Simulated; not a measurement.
# How long does r²SCAN0 take for CH7GaOSi?

CH7GaOSi has 11 atoms, and is taken here with a charge of −1 and with spin multiplicity 2. A run at the r²SCAN0-D3(BJ)-ATM/ANO-RCC-VTZP level (235 basis functions) needed 37 s, on 4 threads of an Arm Neoverse V1. Every run below took under five minutes.

Neighbour distances include: Ga–O 1.78 Å, Si–O 1.63 Å, Si–C 1.87 Å, Ga–H 1.56 Å. Single point with forces, computed with an electronic-structure code. Settings: ANO-RCC-VTZP (235 functions); unrestricted. r²SCAN0-D3(BJ)-ATM took 37 s on 4 threads of an Arm Neoverse V1. Result: energy −2351.54400 hartree.

Another geometry was used too. Neighbour distances include: Ga–O 1.76 Å, Si–O 1.69 Å, Si–C 2.21 Å, Ga–H 1.47 Å. No bond of normal length joins CH6GaOSi and H, which come within 1.94 Å. The geometry need not be a minimum. Single point, run with an electronic-structure code. Settings: aug-pcseg-2 (362 functions); unrestricted. wPBEh took 1.8 min on 4 threads of an Arm Neoverse V1. Result: energy −2331.34082 hartree.

The r²SCAN0-D3(BJ)-ATM/ANO-RCC-VTZP run was launched with `dft run in.yaml --threads 4 --pin off --events-out ev --progress --plain --max-ram 10444MiB`.

Times are wall-clock times, each measured once on a shared host, where other jobs can slow it. The times of the program are those of a development build of December 2026. Unless noted, its times include a search for a lower state from other starts. The results hold for the settings shown, and need not be converged.
